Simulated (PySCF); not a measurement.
# C7H15B at 2 levels of theory: results, times and hardware

C7H15B (SMILES CCCC1BCCC1) has 23 atoms, and is taken here as neutral and with spin multiplicity 1. An NMR calculation at the PBE0/pcSseg-1 level (211 basis functions) finished in 69 s in PySCF, on 1 thread of an Arm Neoverse N1. Every run below took under five minutes.

Neighbour distances: C–C 1.52 to 1.54 Å, B–C 1.57 Å, C–H 1.10 to 1.12 Å, B–H 1.21 Å. NMR calculations, computed with PySCF 2.14.0 (with in-house routines). Settings: pcSseg-1 (211 functions); density fitting. Each run used 1 thread of an Arm Neoverse N1.

| Method | Mean C shielding (ppm) | Mean H shielding (ppm) | HOMO–LUMO gap (eV) | Wall time | Notes |
| --- | --- | --- | --- | --- | --- |
| KT2 | 149.0 | 29.38 | 4.94 | 88 s |  |
| PBE0 | 151.7 | 29.54 | 7.24 | 69 s | continuum solvent, cyclohexane |

No cost ratio is given, since the runs differ in settings.

Each time is the wall time of a single run on a shared host, where other jobs can slow it. The results hold for the settings shown, and need not be converged.
